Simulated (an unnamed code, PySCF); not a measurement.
# How long does RPA@PBE take for CHF2?

CHF2 (SMILES F[CH-]F) has 4 atoms, and is taken here with a charge of −1 and with spin multiplicity 1. A run at the RPA@PBE/aug-cc-pVQZ level (286 basis functions) finished in 66 s in the unnamed code, on 2 threads of an Intel Xeon Platinum 8175M (Skylake).

Neighbour distances: C–F 1.45 Å, C–H 1.13 Å. Single points, run with PySCF 2.14.0 (with in-house routines). Settings: ma-def2-TZVP (111 functions).

| Method | Energy (hartree) | Correlation energy (hartree) | HOMO–LUMO gap (eV) | Notes |
| --- | --- | --- | --- | --- |
| BP86-D3(BJ) | −238.45237 | – | 2.15 | density fitting |
| PBE-D3(BJ) | −238.21349 | – | 1.87 | density fitting |
| r²SCAN-D3(BJ) | −238.33826 | – | 2.65 | density fitting |
| HF | −237.34554 | – | 7.96 | density fitting |
| B3LYP-D3(BJ) | −238.45407 | – | 3.22 | density fitting |
| HSE06 | −238.22749 | – | 2.90 | density fitting |
| PBE0-D3(BJ) | −238.20581 | – | 3.54 | density fitting |
| MP2 | −238.02412 | −0.67846 | – | 3 frozen orbitals |
| CCSD(T) | −238.05611 | −0.71045 | – | 3 frozen orbitals |

No ratio to PBE-D3(BJ) is drawn for the higher levels, because of different hardware or settings or a very short run. The highest filled level lies above zero in at least one run, where the extra charge is then held only by the finite basis. MP2 gives 95 % of the correlation energy of CCSD(T).

Another geometry was used too. Neighbour distances: C–F 1.32 Å, C–H 1.09 Å. Single point, computed with the unnamed code. Settings: aug-cc-pVQZ (286 functions). RPA@PBE (3 frozen orbitals) took 66 s on 2 threads of an Intel Xeon Platinum 8175M (Skylake). Result: energy −238.44375 hartree, correlation energy −1.17504 hartree.

The RPA@PBE/aug-cc-pVQZ run was launched with `dft run input.yaml --threads 2 --pin off --max-ram 5400MiB --backend cpu --events-out ev --progress --plain --runs-dir out`.

Each time is the wall time of a single run on a host shared with other jobs, which makes it rough. The times of the unnamed code are those of a development build of December 2026. Unless noted, its times include a search for a lower state from other starts. The results hold for the settings shown, and need not be converged.
